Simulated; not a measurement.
# What PBEsol and r²SCAN cost for TiSn31Te31

The system is a supercell of composition TiSn31Te31. A run at the r²SCAN level (63 atoms, 1×1×1 shifted k mesh) needed 17 s, on one NVIDIA H100 GPU and 4 threads of an AMD EPYC 7R13 (Zen 3). Every run below took under a minute.

Cell: 63 atoms, edges of 12.569 Å, angles of 90°, 31.52 Å³ per atom. Single point with forces, populations, fields on a grid and analysis of states, run with an electronic-structure code. Settings: plane waves to 500 eV with PAW; a 1×1×1 shifted k mesh; no spin polarisation; symmetry off. r²SCAN took 17 s on one NVIDIA H100 GPU and 4 threads of an AMD EPYC 7R13 (Zen 3). Result: gap 0.32 eV, largest force 0.130 eV/Å.

Starting cell: 63 atoms, edges of 12.569 Å, angles of 90°, 31.52 Å³ per atom. Its atoms' positions may differ from those above. Relaxation of the atoms, computed with an electronic-structure code. Further output: populations. Settings: plane waves to 420 eV with PAW; a 1×1×1 shifted k mesh; no spin polarisation; symmetry off. PBEsol took 42 s on one NVIDIA H100 GPU and 4 threads of an AMD EPYC 7R13 (Zen 3). Result: gap 0.30 eV.

The r²SCAN run was launched with `dft run in.yaml --threads 4 --pin off --max-ram 42750MiB --runs-dir r --events-out ev --progress --plain --backend cuda --devices 0, --max-vram 37GiB`.

Times are wall-clock times, each measured once on a shared host, where other jobs can slow it. Other jobs may have used the GPU too. The times of the program are those of a development build of December 2026. Gaps lie between the cell's highest filled and lowest empty level on the k mesh. Results belong to these settings; their convergence is not shown here.
